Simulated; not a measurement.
# The cost of calculations on SiCl4

SiCl4 (SMILES Cl[Cl+][Si-2][Cl+]Cl) has 5 atoms, and is taken here as neutral and with spin multiplicity 1. A run at the r²SCAN-D4/def2-SVP level (90 basis functions) needed 5.1 s, on 1 thread of an Arm Neoverse V1. Every run below took under ten seconds.

Neighbour distances: Cl–Cl 2.42 Å, Si–Cl 1.99 Å. Single points, run with an electronic-structure code. Each one ran with 1 thread of an Arm Neoverse V1.

| Method | Basis | Energy (hartree) | Wall time | Notes |
| --- | --- | --- | --- | --- |
| r²SCAN-D4 | def2-SVP (90 functions) | −2129.39797 | 5.1 s | no search from other starts |
| HF | STO-3G (45 functions) | −2103.69715 | 0.72 s |  |

No cost ratio is given, since the runs differ in settings.

The r²SCAN-D4/def2-SVP run was launched with `dft run input.yaml --threads 1 --pin off --max-ram 2610MiB --events-out events.jsonl --progress --plain --runs-dir runs`.

Each time is the wall time of a single run on a shared host, where other jobs can slow it. The program was a development build of December 2026, and later builds may differ in speed. Unless noted, its times include a search for a lower state from other starts. Results belong to these settings; their convergence is not shown here.
